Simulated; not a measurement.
What HF and r²SCAN cost for Si3H5

Si3H5 (SMILES [Si][SiH2][SiH3]) has 8 atoms, and is taken here as neutral and with spin multiplicity 2. A run at the r²SCAN-D4/def2-SVP level (79 basis functions) took 11 s, on 1 thread of an Intel Xeon Platinum 8259CL (Cascade Lake). Every run below took under a minute.

Neighbour distances: Si–Si 2.27 to 2.31 Å, Si–H 1.46 to 1.49 Å. Single points, computed with an electronic-structure code. Settings: unrestricted. Each one ran with 1 thread of an Intel Xeon Platinum 8259CL (Cascade Lake).

Method     Basis                    Energy (hartree)  Wall time  Notes
r²SCAN-D4  def2-SVP (79 functions)  −871.01836        11 s       no search from other starts
HF         STO-3G (32 functions)    −859.63635        1.5 s

No ratio is drawn from the two times, since the runs differ in settings.

The r²SCAN-D4/def2-SVP run was launched with:
    dft run input.yaml --threads 1 --pin off --max-ram 2610MiB --events-out events.jsonl --progress --plain --runs-dir runs

Each time is the wall time of a single run on a host shared with other jobs, which makes it rough. The program was a development build of December 2026, and later builds may differ in speed. Unless noted, its times include a search for a lower state from other starts. Results belong to these settings; their convergence is not shown here.
